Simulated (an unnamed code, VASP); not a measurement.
# How long does HSE06 take for MgBi2Se3I2?

The system is an interface cell of composition MgBi2Se3I2. A run at the HSE06 level (8 atoms, 6×6×1 k mesh) finished in 4.3 min in the unnamed code, on 2 threads of an Arm Neoverse V2.

Cell: 8 atoms, edges of 4.127, 4.127 and 28.620 Å, angles of 90°, 90° and 120°. Single points with fields on a grid, run with the unnamed code. Hardware for each run: 2 threads of an Arm Neoverse V2.
- PBE+SOC (plane waves to 420 eV with fully relativistic PAW; 12×12×1 mesh; noncollinear spin; also forces): 6.2 min; gap 0.40 eV, largest force 0.204 eV/Å
- HSE06 (plane waves to 420 eV with PAW (an earlier set); 6×6×1 mesh; no spin polarisation): 4.3 min; gap 1.49 eV

No cost ratio is given, since the runs differ in settings.

Another structure of this composition: 8 atoms, edges of 4.143, 4.143 and 28.620 Å, angles of 90°, 90° and 120°. Single points with forces and stress, run with VASP 6.6.1. Settings: a 12×12×1 k mesh; no spin polarisation.
- PBE (plane waves to 520 eV with PAW (Bi_d, I, Mg, Se)): gap 0.87 eV, largest force 0.252 eV/Å
- r²SCAN+rVV10 (plane waves to 580 eV with PAW (Bi_d, I, Mg, Se)): gap 1.16 eV, largest force 0.035 eV/Å

The HSE06 run was launched with `dft run input.yaml --threads 2 --pin off --max-ram 5120MiB --backend cpu --events-out ev --progress --plain --runs-dir out`.

Times are wall-clock times, each measured once on a host shared with other jobs, which makes it rough. The unnamed code was a development build of December 2026, and later builds may differ in speed. With spin, its times can include a search for a lower state. Gaps lie between the cell's highest filled and lowest empty level on the k mesh. Results belong to these settings; their convergence is not shown here.
